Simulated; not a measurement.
# Zn64HS63 at 3 levels of theory: results, times and hardware

The system is a supercell of composition Zn64HS63 with a charge of +1 per cell. A run at the HSE06 level (128 atoms, 1×1×1 shifted k mesh) needed 82 s, on one NVIDIA H100 GPU and 4 threads of an AMD EPYC 7R13 (Zen 3), building on an earlier run. Every run below took under five minutes.

Cell: 128 atoms, edges of 15.397 Å, angles of 60°, 20.16 Å³ per atom. Single points with forces, computed with an electronic-structure code. Settings: no spin polarisation. Each one ran with one NVIDIA H100 GPU and 4 threads of an AMD EPYC 7R13 (Zen 3).
- PBE (plane waves to 420 eV with PAW (an earlier set); 2×2×2 shifted mesh; started from an earlier run; also populations and analysis of states): 43 s; gap 2.35 eV, largest force 0.047 eV/Å
- r²SCAN (plane waves to 500 eV with PAW (an earlier set); 1×1×1 shifted mesh): 5.8 s; gap 2.87 eV, largest force 0.087 eV/Å
- HSE06 (plane waves to 420 eV with PAW (an earlier set); 1×1×1 shifted mesh; started from an earlier run; also populations and analysis of states): 82 s; gap 3.56 eV, largest force 0.111 eV/Å

No ratio to PBE is drawn for r²SCAN or HSE06, since the runs differ in settings.

Each time is the wall time of a single run on a host shared with other jobs, which makes it rough. Other jobs may have used the GPU too. The program was a development build of December 2026, and later builds may differ in speed. Gaps lie between the cell's highest filled and lowest empty level on the k mesh. The results hold for the settings shown, and need not be converged.
